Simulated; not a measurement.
# How long does HSE06 take for C3H3F2N?

C3H3F2N has 9 atoms, and is taken here with a charge of +1 and with spin multiplicity 2. A run at the HSE06/cc-pVTZ level (222 basis functions) needed 4.7 s, on 4 threads of an Arm Neoverse V2. Every run below took under ten seconds.

Neighbour distances: C–F 1.29 to 1.37 Å, C–N 1.40 to 1.61 Å, C–C 1.27 Å, C–H 1.07 to 1.10 Å. Single point with forces, computed with an electronic-structure code. Settings: cc-pVTZ (222 functions); unrestricted. HSE06 took 4.7 s on 4 threads of an Arm Neoverse V2. Result: energy −369.80222 hartree.

Another geometry was used too. Neighbour distances: C–F 1.25 to 1.43 Å, C–N 1.40 to 1.58 Å, C–C 1.48 Å, C–H 0.87 to 1.06 Å. The geometry need not be a minimum. Single point with forces, run with an electronic-structure code. Settings: 6-31++G** (126 functions); unrestricted. PBE0-D3(BJ)-ATM took 4.3 s on 4 threads of an Arm Neoverse V2. Result: energy −369.54955 hartree.

The HSE06/cc-pVTZ run was launched with `dft run in.yaml --threads 4 --pin off --events-out ev --progress --plain --max-ram 10444MiB`.

Times are wall-clock times, each measured once on a host shared with other jobs, which makes it rough. The times of the program are those of a development build of December 2026. Unless noted, its times include a search for a lower state from other starts. The results hold for the settings shown, and need not be converged.
